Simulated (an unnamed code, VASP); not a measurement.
ZrBr: results and run times by method

The system is a crystal of composition ZrBr. A relaxation of cell and atoms at the r²SCAN+rVV10 level (8 atoms, 4×4×4 k mesh) finished in 56 min in VASP, with 1 MPI rank on an Intel Xeon.

Starting cell: 8 atoms, space group P2_13, edges of 5.440 Å, angles of 90°, 20.12 Å³ per atom. Relaxation of cell and atoms, computed with VASP 6.6.1. Settings: plane waves to 550 eV with PAW (Br, Zr_sv); a 4×4×4 k mesh; no spin polarisation. r²SCAN+rVV10 took 56 min with 1 MPI rank on an Intel Xeon. Result: relaxed volume 21.18 Å³/atom, no gap.

The time of r²SCAN+rVV10 includes a first relaxation with PBE, which took 9.2 min.

Starting cell: 8 atoms, space group P2_13, edges of 5.937 Å, angles of 90°, 26.15 Å³ per atom. Relaxation of cell and atoms, run with the unnamed code. Further output: fields on a grid. Settings: plane waves to 420 eV with PAW; a 4×4×4 k mesh; no spin polarisation; PBEsol. Result: relaxed volume 20.12 Å³/atom, no gap.

Each step of the r²SCAN+rVV10 run was launched with:
    mpirun -np 1 vasp_std > vasp.out

Times are wall-clock times, each measured once on a shared host, where other jobs can slow it. Results belong to these settings; their convergence is not shown here.
